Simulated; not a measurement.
# The cost of calculations on BH2OClF2

BH2OClF2 has 7 atoms, and is taken here as neutral and with spin multiplicity 1. A run at the CCSD(T)/def2-TZVPP level (194 basis functions) took 82 s, on 4 threads of an Intel Xeon at 2.5 GHz. Every run below took under five minutes.

Neighbour distances: B–Cl 1.83 Å, B–F 1.34 to 1.35 Å, B–O 1.71 Å, O–H 0.97 Å. The geometry need not be a minimum. Single points, computed with an electronic-structure code. Each one ran with 4 threads of an Intel Xeon at 2.5 GHz.

| Method | Basis | Energy (hartree) | Correlation energy (hartree) | HOMO–LUMO gap (eV) | Wall time | Notes |
| --- | --- | --- | --- | --- | --- | --- |
| BLYP-D4 | def2-TZVPP (194 functions) | −761.45250 | – | – | 4.3 s |  |
| PBE-D4 | def2-TZVPP (194 functions) | −760.99450 | – | – | 3.5 s |  |
| B97M-V | def2-TZVPP (194 functions) | −761.28578 | – | – | 10 s |  |
| r²SCAN-D4 | def2-TZVPP (194 functions) | −761.32821 | – | – | 6.5 s |  |
| HF | STO-3G (31 functions) | −750.19842 | – | – | 0.56 s |  |
| B3LYP-D4 | def2-TZVPP (194 functions) | −761.51450 | – | – | 6.5 s |  |
| PBE0-D4 | def2-TZVPP (194 functions) | −761.03717 | – | 8.50 | 5.5 s |  |
| ωB97M-V | def2-TZVPP (194 functions) | −761.38950 | – | – | 13 s |  |
| PBE-QIDH | def2-TZVPP (194 functions) | −760.91943 | – | – | 9.0 s | 9 frozen orbitals |
| MP2 | def2-QZVPP (358 functions) | −760.58117 | −1.14118 | – | 24 s | 9 frozen orbitals |
| RPA@PBE | def2-TZVPP (194 functions) | −760.95153 | −1.59538 | – | 6.0 s | 9 frozen orbitals |
| CCSD(T) | def2-TZVPP (194 functions) | −760.51556 | −1.10156 | – | 82 s | 9 frozen orbitals |

At the same numerical settings on the same kind of machine, PBE-QIDH/def2-TZVPP took about 2.6 times as long as PBE-D4/def2-TZVPP, RPA@PBE/def2-TZVPP about 1.7 times and CCSD(T)/def2-TZVPP about 23 times. No ratio to PBE-D4/def2-TZVPP is drawn for B3LYP-D4/def2-TZVPP or MP2/def2-QZVPP, because of different settings or possibly different loads on the hosts.

The CCSD(T)/def2-TZVPP run was launched with `dft run in.yaml --threads 4 --pin off --events-out ev --progress --plain --max-ram 9574MiB`.

Times are wall-clock times, each measured once on a shared host, where other jobs can slow it. The program was a development build of December 2026, and later builds may differ in speed. Unless noted, its times include a search for a lower state from other starts. Results belong to these settings; their convergence is not shown here.
